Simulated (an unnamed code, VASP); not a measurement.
# How long does r²SCAN take for InGaGe2?

The system is a crystal of composition InGaGe2. A run at the r²SCAN level (4 atoms, 6×6×6 k mesh) took 39 min in VASP, with 1 MPI rank on an AMD EPYC 7R13 (Zen 3).

Starting cell: 4 atoms, space group R3m, edges of 7.237 Å, angles of 33.4°, 25.62 Å³ per atom. Relaxation of cell and atoms, run with the unnamed code. Settings: plane waves to 420 eV with PAW; a 12×12×12 k mesh; no spin polarisation; PBEsol. Result: relaxed volume 25.14 Å³/atom, no gap.

Another cell: 4 atoms, space group R3m, edges of 7.257 Å, angles of 33.4°, 25.82 Å³ per atom. Single point with forces, stress and fields on a grid, run with VASP 6.6.1. Settings: plane waves to 550 eV with PAW (Ga_d, Ge_d, In_d); a 6×6×6 k mesh; no spin polarisation. r²SCAN took 39 min with 1 MPI rank on an AMD EPYC 7R13 (Zen 3). Result: no gap, pressure 0.6 GPa, largest force 0.336 eV/Å.

The time of r²SCAN includes a first step with PBE, which took 8.6 min.

Each step of the r²SCAN run was launched with `mpirun -np 1 vasp_std > vasp.out`.

Each time is the wall time of a single run on a shared host, where other jobs can slow it. The unnamed code was a development build of December 2026. The results hold for the settings shown, and need not be converged.
